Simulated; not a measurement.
# Timings for Ta2O6: PBE, MP2 and more

Ta2O6 has 8 atoms, and is taken here as neutral and with spin multiplicity 5, which need not be its ground state. A run at the MP2/def2-TZVP level (266 basis functions) needed 22 s, on 4 threads of an Arm Neoverse V2, building on an earlier run. Every run below took under a minute.

Neighbour distances: Ta–Ta 3.08 Å, Ta–O 1.84 to 2.00 Å. Single points, computed with an electronic-structure code. Settings: def2-TZVP (266 functions); unrestricted; no search from other starts; core potential; started from an earlier run. Hardware for each run: 4 threads of an Arm Neoverse V2.
- PBE-D4: 13 s; energy −565.37295 hartree
- r²SCAN-D4: 46 s; energy −565.58411 hartree
- PBE0-D4: 44 s; energy −565.19363 hartree
- B2PLYP (6 frozen orbitals): 39 s; energy −565.16623 hartree
- MP2 (6 frozen orbitals): 22 s; energy −564.24830 hartree, correlation energy −1.93364 hartree

No ratio to PBE-D4 is drawn for the higher levels, because of a start from an earlier run. ⟨S²⟩ of the unrestricted determinant reaches 6.33, against 6.00 for a pure spin state.

The MP2 run was launched with `dft run in.yaml --threads 4 --pin off --events-out ev --progress --plain --max-ram 4787MiB`.

Each time is the wall time of a single run on a host shared with other jobs, which makes it rough. The program was a development build of December 2026, and later builds may differ in speed. The results hold for the settings shown, and need not be converged.
